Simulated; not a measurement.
# C10H23GeN: results and run times by method

C10H23GeN has 35 atoms, and is taken here with a charge of +1 and with spin multiplicity 2. A run at the PBE0-D4/def2-SVP level (301 basis functions) took 26 s, on 4 threads of an Intel Xeon Platinum 8375C (Ice Lake).

Neighbour distances include: Ge–N 1.86 Å, Ge–C 1.98 to 1.99 Å, C–N 1.46 to 1.47 Å, C–C 1.53 to 1.54 Å. Single points, computed with an electronic-structure code. Settings: def2-SVP (301 functions); unrestricted; no search from other starts. Each one ran with 4 threads of an Intel Xeon Platinum 8375C (Ice Lake).

| Method | Energy (hartree) | Wall time | Notes |
| --- | --- | --- | --- |
| PBE-D4 | −2524.93299 | 15 s | started from an earlier run |
| PBE0-D4 | −2525.06840 | 26 s |  |

No ratio is drawn from the two times, since the runs differ in settings.

The PBE0-D4 run was launched with `dft run in.yaml --threads 4 --pin off --events-out ev --progress --plain --max-ram 6963MiB`.

Each time is the wall time of a single run on a host shared with other jobs, which makes it rough. The times of the program are those of a development build of December 2026. Results belong to these settings; their convergence is not shown here.
